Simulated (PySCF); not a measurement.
# How long does PBE0 take for C5H9O2?

C5H9O2 (SMILES C=C([O-])OC(C)C) has 16 atoms, and is taken here with a charge of −1 and with spin multiplicity 1. A TDDFT calculation at the PBE0/def2-SVPD level (218 basis functions) needed 30 s in PySCF, on 1 thread of an Arm Neoverse V1.

Neighbour distances: C–O 1.25 to 1.47 Å, C–C 1.35 to 1.54 Å, C–H 1.08 to 1.11 Å. TDDFT calculations with polarisability, computed with PySCF 2.14.0 (with in-house routines). Settings: def2-SVPD (218 functions); density fitting. Each one ran with 1 thread of an Arm Neoverse V1.

| Method | Lowest singlet excitation (eV) | HOMO–LUMO gap (eV) | Wall time | Notes |
| --- | --- | --- | --- | --- |
| PBE0 | 3.28 | 4.00 | 30 s | 6 singlets and 2 triplets |
| ωB97X-D | 4.21 | 7.43 | 33 s | 1 singlet and 5 triplets |

No cost ratio is given, since the runs differ in settings.

Times are wall-clock times, each measured once on a shared host, where other jobs can slow it. The results hold for the settings shown, and need not be converged.
